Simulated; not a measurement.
# How long does CCSD(T) take for C5H5GeNO?

C5H5GeNO (SMILES N#C[CH]1C=C[C](=O)[GeH2]1) has 13 atoms, and is taken here as neutral and with spin multiplicity 1. A run at the CCSD(T)/def2-SVP level (155 basis functions) took 61 s, on 4 threads of an Arm Neoverse V1. Every run below took under five minutes.

Neighbour distances include: Ge–C 2.02 to 2.03 Å, C–O 1.21 Å, C–N 1.16 Å, C–C 1.35 to 1.52 Å. Single points, run with an electronic-structure code. Hardware for each run: 4 threads of an Arm Neoverse V1.

| Method | Basis | Energy (hartree) | Correlation energy (hartree) | Wall time | Notes |
| --- | --- | --- | --- | --- | --- |
| MP2 | def2-TZVPP (335 functions) | −2398.44958 | −1.44282 | 16 s | 16 frozen orbitals |
| CCSD(T) | def2-SVP (155 functions) | −2397.65668 | −1.28483 | 61 s | 16 frozen orbitals |

No cost ratio is given, since the runs differ in settings.

Another geometry was used too. Neighbour distances include: Ge–C 2.02 to 2.03 Å, C–O 1.20 Å, C–N 1.14 Å, C–C 1.33 to 1.50 Å. Single point, run with an electronic-structure code. Settings: def2-SVP (155 functions); no search from other starts. r²SCAN-D4 took 2.5 s on 4 threads of an Arm Neoverse V1. Result: energy −2399.77502 hartree.

The CCSD(T)/def2-SVP run was launched with `dft run input.yaml --threads 4 --pin off --max-ram 7830MiB --events-out events.jsonl --progress --plain --runs-dir runs`.

Times are wall-clock times, each measured once on a host shared with other jobs, which makes it rough. The program was a development build of December 2026, and later builds may differ in speed. Unless noted, its times include a search for a lower state from other starts. Results belong to these settings; their convergence is not shown here.
